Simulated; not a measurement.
# CLiOSi at 2 levels of theory: results, times and hardware

CLiOSi has 4 atoms, and is taken here with a charge of −1 and with spin multiplicity 1. A run at the r²SCAN-D4/def2-SVPD level (79 basis functions) needed 1.7 s, on 2 threads of an Arm Neoverse V2.

Neighbour distances: Li–Si 2.15 Å, C–O 1.11 Å, Li–O 1.84 Å. Single points, computed with an electronic-structure code. Each one ran with 2 threads of an Arm Neoverse V2.
- r²SCAN-D4 (def2-SVPD, 79 functions; no search from other starts): 1.7 s; energy −409.93003 hartree
- HF (STO-3G, 24 functions): 0.14 s; energy −403.89640 hartree

No ratio is drawn from the two times, since the runs differ in settings.

The r²SCAN-D4/def2-SVPD run was launched with `dft run input.yaml --threads 2 --pin off --max-ram 4350MiB --events-out events.jsonl --progress --plain --runs-dir runs`.

Each time is the wall time of a single run on a shared host, where other jobs can slow it. The times of the program are those of a development build of December 2026. Unless noted, its times include a search for a lower state from other starts. Results belong to these settings; their convergence is not shown here.
